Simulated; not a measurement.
# The cost of calculations on BNH4O2F

BNH4O2F has 9 atoms, and is taken here as neutral and with spin multiplicity 2. A geometry optimisation at the PBE0-D4/6-31G* level (83 basis functions) needed 2.2 min, on 2 threads of an Arm Neoverse V1. Every run below took under five minutes.

Neighbour distances at the start: B–F 1.33 Å, B–O 1.36 Å, O–H 0.96 Å, N–H 1.03 Å. No bond of normal length joins BH2O2F and NH2, which come within 2.49 Å. Geometry optimisation, run with an electronic-structure code. Settings: 6-31G* (83 functions); unrestricted. PBE0-D4 took 2.2 min on 2 threads of an Arm Neoverse V1. Result: energy −332.03604 hartree, dipole 3.37 D.

Neighbour distances at the start: B–F 1.35 Å, B–O 1.37 to 1.38 Å, O–H 0.97 Å, N–H 1.04 to 1.05 Å. No bond of normal length joins BH2O2F and NH2, which come within 2.49 Å. Geometry optimisation, computed with an electronic-structure code. Settings: def2-SVP (90 functions); unrestricted. revPBE took 43 s on 4 threads of an Arm Neoverse N1. Result: energy −332.03034 hartree, dipole 0.94 D.

The PBE0-D4/6-31G* run was launched with `dft run input.yaml --threads 2 --pin off --max-ram 3072MiB --backend cpu --events-out ev --progress --plain --runs-dir out`.

Each time is the wall time of a single run on a shared host, where other jobs can slow it. The times of the program are those of a development build of December 2026. Unless noted, its times include a search for a lower state from other starts. Results belong to these settings; their convergence is not shown here.
